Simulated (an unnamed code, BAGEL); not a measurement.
# Timings for B2H4Cl2: HF and B2GP-PLYP

B2H4Cl2 (SMILES [BH2-]1[Cl+][BH2-][Cl+]1) has 8 atoms, and is taken here as neutral and with spin multiplicity 3, which need not be its ground state. A run at the B2GP-PLYP/def2-TZVPP level (202 basis functions) finished in 60 s in the unnamed code, on 2 threads of an AMD EPYC 7R13 (Zen 3). Every run below took under five minutes.

Neighbour distances: B–Cl 1.95 Å, B–H 1.19 Å. Single point with forces, computed with the unnamed code. Settings: def2-TZVPP (202 functions); unrestricted. B2GP-PLYP (12 frozen orbitals) took 60 s on 2 threads of an AMD EPYC 7R13 (Zen 3). Result: energy −971.90632 hartree.

Another geometry was used too. Neighbour distances: B–Cl 1.89 Å, B–H 1.18 Å. Single point, run with BAGEL 1.2.2. Settings: def2-SVP (84 functions); restricted open-shell; density fitting with qzvpp-jkfit. HF took 9.9 s on 1 thread of an Intel Xeon Platinum 8259CL (Cascade Lake). Result: energy −970.05954 hartree, dipole 0.03 D.

The B2GP-PLYP/def2-TZVPP run was launched with `dft run in.yaml --threads 2 --pin off --events-out ev --progress --plain --max-ram 22528MiB --backend cpu`.

Times are wall-clock times, each measured once on a host shared with other jobs, which makes it rough. The unnamed code was a development build of December 2026, and later builds may differ in speed. Unless noted, its times include a search for a lower state from other starts. Results belong to these settings; their convergence is not shown here.
